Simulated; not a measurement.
How long does CCSD(T) take for CH6BNSi?

CH6BNSi (SMILES N=CB[SiH3]) has 10 atoms, and is taken here as neutral and with spin multiplicity 1. A run at the CCSD(T)/def2-TZVPP level (219 basis functions) needed 2.6 min, on 2 threads of an Arm Neoverse N1. Every run below took under five minutes.

Neighbour distances include: B–Si 2.02 Å, C–N 1.28 Å, B–C 1.56 Å, Si–H 1.49 Å. Single points, run with an electronic-structure code. Each one ran with 2 threads of an Arm Neoverse N1.

Method     Basis                       Energy (hartree)  Correlation energy (hartree)  HOMO–LUMO gap (eV)  Dipole (D)  Wall time  Notes
BLYP-D4    def2-TZVPP (219 functions)  −410.75656        –                             2.65                –           4.6 s
revPBE-D4  def2-TZVPP (219 functions)  −410.72121        –                             2.62                –           4.4 s
B97M-V     def2-TZVPP (219 functions)  −410.72459        –                             3.28                –           19 s
r²SCAN-D4  def2-TZVPP (219 functions)  −410.69206        –                             3.10                1.78        9.5 s      also forces
BHLYP-D4   def2-TZVPP (219 functions)  −410.73394        –                             7.53                –           6.0 s
HSE06-D4   def2-TZVPP (219 functions)  −410.50915        –                             4.23                –           6.5 s
PBE0-D4    def2-TZVPP (219 functions)  −410.52357        –                             5.02                –           5.5 s
PBE0-DH    def2-TZVPP (219 functions)  −410.50117        –                             –                   –           11 s       8 frozen orbitals
MP2        def2-QZVPP (421 functions)  −410.06063        −0.62199                      –                   –           45 s       8 frozen orbitals
RPA@PBE    def2-TZVPP (219 functions)  −410.40722        −1.03163                      –                   –           11 s       8 frozen orbitals
CCSD(T)    def2-TZVPP (219 functions)  −410.08230        −0.65810                      –                   –           2.6 min    8 frozen orbitals

At the same numerical settings on the same kind of machine, PBE0-DH/def2-TZVPP took about 2.4 times as long as BLYP-D4/def2-TZVPP, RPA@PBE/def2-TZVPP about 2.3 times and CCSD(T)/def2-TZVPP about 34 times. No ratio to BLYP-D4/def2-TZVPP is drawn for r²SCAN-D4/def2-TZVPP or MP2/def2-QZVPP, since the runs differ in settings.

The CCSD(T)/def2-TZVPP run was launched with:
    dft run in.yaml --threads 2 --pin off --events-out ev --progress --plain --max-ram 4352MiB

Times are wall-clock times, each measured once on a shared host, where other jobs can slow it. The program was a development build of December 2026, and later builds may differ in speed. Unless noted, its times include a search for a lower state from other starts. Results belong to these settings; their convergence is not shown here.
